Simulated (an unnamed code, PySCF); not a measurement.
C2H7AlFN at 14 levels of theory: results, times and hardware

C2H7AlFN (SMILES C[CH2][Al]([NH2])[F]) has 12 atoms, and is taken here as neutral and with spin multiplicity 1. A run at the CCSD(T)/def2-TZVPP level (264 basis functions) took 2.2 min in the unnamed code, on 4 threads of an Arm Neoverse V2.

Neighbour distances include: Al–F 1.66 Å, Al–N 1.76 Å, Al–C 1.95 Å, C–C 1.53 Å. Single points, computed with the unnamed code. Hardware for each run: 4 threads of an Arm Neoverse V2.

Method        Basis                       Energy (hartree)  Correlation energy (hartree)  HOMO–LUMO gap (eV)  Dipole (D)  Wall time  Notes
BLYP-D4       def2-TZVPP (264 functions)  −477.63316        –                             5.20                –           1.7 s
revPBE-D4     def2-TZVPP (264 functions)  −477.57417        –                             5.35                –           1.7 s
B97M-V        def2-TZVPP (264 functions)  −477.58485        –                             5.76                –           6.5 s
r²SCAN-D4     def2-TZVPP (264 functions)  −477.54045        –                             6.13                2.10        3.7 s      also forces
CAM-B3LYP-D4  def2-TZVPP (264 functions)  −477.60927        –                             9.80                –           2.6 s
HSE06-D4      def2-TZVPP (264 functions)  −477.29943        –                             6.75                –           2.6 s
PBE0-D4       def2-TZVPP (264 functions)  −477.31805        –                             7.53                –           2.3 s
B2PLYP        def2-TZVPP (264 functions)  −477.40113        –                             –                   –           4.5 s      9 frozen orbitals
MP2           def2-QZVPP (508 functions)  −476.84114        −0.96675                      –                   –           17 s       9 frozen orbitals
RPA@PBE       def2-TZVPP (264 functions)  −477.25240        −1.44956                      –                   –           4.9 s      9 frozen orbitals
CCSD(T)       def2-TZVPP (264 functions)  −476.82188        −0.96658                      –                   –           2.2 min    9 frozen orbitals

On like hardware and at like settings, B2PLYP/def2-TZVPP took about 2.6 times as long as BLYP-D4/def2-TZVPP, RPA@PBE/def2-TZVPP about 2.9 times and CCSD(T)/def2-TZVPP about 76 times. No ratio to BLYP-D4/def2-TZVPP is drawn for r²SCAN-D4/def2-TZVPP or MP2/def2-QZVPP, since the runs differ in settings.

Neighbour distances include: Al–F 1.66 Å, Al–N 1.76 Å, Al–C 1.95 Å, C–C 1.53 Å. Single points with forces, run with PySCF 2.14.0. Each one ran with 1 thread of an Intel Xeon at 2.5 GHz (Skylake/Cascade Lake).

Method  Basis                     Energy (hartree)  HOMO–LUMO gap (eV)  Dipole (D)
r²SCAN  cc-pVDZ (109 functions)   −477.41915        6.25                2.30
HF      def2-SVP (109 functions)  −475.48498        13.97               2.25
PBE0    def2-SVP (109 functions)  −476.94171        7.64                2.21

The CCSD(T)/def2-TZVPP run was launched with:
    dft run in.yaml --threads 4 --pin off --events-out ev --progress --plain --max-ram 10444MiB

Times are wall-clock times, each measured once on a shared host, where other jobs can slow it. The unnamed code was a development build of December 2026, and later builds may differ in speed. Unless noted, its times include a search for a lower state from other starts. The results hold for the settings shown, and need not be converged.
